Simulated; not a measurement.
CuF2 at 10 levels of theory: results, times and hardware

CuF2 has 3 atoms, and is taken here as neutral and with spin multiplicity 2. A run at the CCSD(T)/def2-TZVPP level (126 basis functions) took 6.5 s, on 4 threads of an Arm Neoverse V2, building on an earlier run. Every run below took under a minute.

Neighbour distances: Cu–F 1.74 Å. Single points, computed with an electronic-structure code. Settings: unrestricted; no search from other starts. Hardware for each run: 4 threads of an Arm Neoverse V2.

Method      Basis                       Energy (hartree)  Correlation energy (hartree)  Wall time  Notes
PBE-D4      def2-TZVP (107 functions)   −1839.87843       –                             5.5 s      started from an earlier run
B97M-V      def2-TZVP (107 functions)   −1839.89228       –                             8.5 s      started from an earlier run
r²SCAN-D4   def2-TZVP (107 functions)   −1840.21397       –                             15 s       started from an earlier run
HF          6-31G (45 functions)        −1837.58386       –                             0.20 s
LC-ωPBE     def2-TZVP (107 functions)   −1839.98409       –                             2.3 s      started from an earlier run
r²SCANh-D4  def2-TZVP (107 functions)   −1840.18164       –                             4.5 s      started from an earlier run
ωB97M-V     def2-TZVP (107 functions)   −1840.16606       –                             11 s       started from an earlier run
MP2         def2-TZVP (107 functions)   −1838.81250       −0.84326                      0.65 s     11 frozen orbitals; started from an earlier run
RPA@PBE     def2-TZVP (107 functions)   −1839.10725       −1.31703                      23 s       11 frozen orbitals; started from an earlier run
CCSD(T)     def2-TZVPP (126 functions)  −1838.88715       −0.91220                      6.5 s      11 frozen orbitals; started from an earlier run

No ratio to PBE-D4/def2-TZVP is drawn for the higher levels, because of different settings or a start from an earlier run.

The CCSD(T)/def2-TZVPP run was launched with:
    dft run in.yaml --threads 4 --pin off --events-out ev --progress --plain --max-ram 3916MiB

Each time is the wall time of a single run on a shared host, where other jobs can slow it. The program was a development build of December 2026, and later builds may differ in speed. Results belong to these settings; their convergence is not shown here.
